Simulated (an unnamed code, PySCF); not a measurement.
# C5H6O2S: results and run times by method

C5H6O2S (SMILES COc1ccc(O)s1) has 14 atoms, and is taken here as neutral and with spin multiplicity 1. A run at the CCSD(T)/def2-SVP level (146 basis functions) finished in 91 s in the unnamed code, on 2 threads of an Arm Neoverse V1.

Neighbour distances include: C–S 1.76 Å, C–O 1.35 to 1.42 Å, C–C 1.38 to 1.44 Å, O–H 0.98 Å. Single points, computed with the unnamed code. Hardware for each run: 2 threads of an Arm Neoverse V1.
- MP2 (def2-TZVPP, 343 functions; 12 frozen orbitals): 25 s; energy −741.63093 hartree, correlation energy −1.45133 hartree
- CCSD(T) (def2-SVP, 146 functions; 12 frozen orbitals): 91 s; energy −740.89812 hartree, correlation energy −1.25615 hartree

No cost ratio is given, since the runs differ in settings.

Another geometry was used too. Neighbour distances include: C–S 1.74 to 1.76 Å, C–O 1.35 to 1.42 Å, C–C 1.35 to 1.42 Å, O–H 0.96 Å. NMR calculation, computed with PySCF 2.14.0 (with in-house routines). Settings: pcSseg-1 (173 functions); density fitting; PBE0. Result: mean C shielding 65.5 ppm, mean H shielding 27.10 ppm, HOMO–LUMO gap 5.75 eV.

Another geometry was used too. Neighbour distances include: C–S 1.75 Å, C–O 1.35 to 1.41 Å, C–C 1.35 to 1.42 Å, O–H 0.96 Å. Single point, computed with the unnamed code. Settings: def2-SVP (146 functions); no search from other starts. r²SCAN-D4 took 4.5 s on 2 threads of an Arm Neoverse V1. Result: energy −742.14481 hartree, HOMO–LUMO gap 4.06 eV.

The CCSD(T)/def2-SVP run was launched with `dft run input.yaml --threads 2 --pin off --max-ram 5220MiB --events-out events.jsonl --progress --plain --runs-dir runs`.

Each time is the wall time of a single run on a host shared with other jobs, which makes it rough. The unnamed code was a development build of December 2026, and later builds may differ in speed. Unless noted, its times include a search for a lower state from other starts. The results hold for the settings shown, and need not be converged.
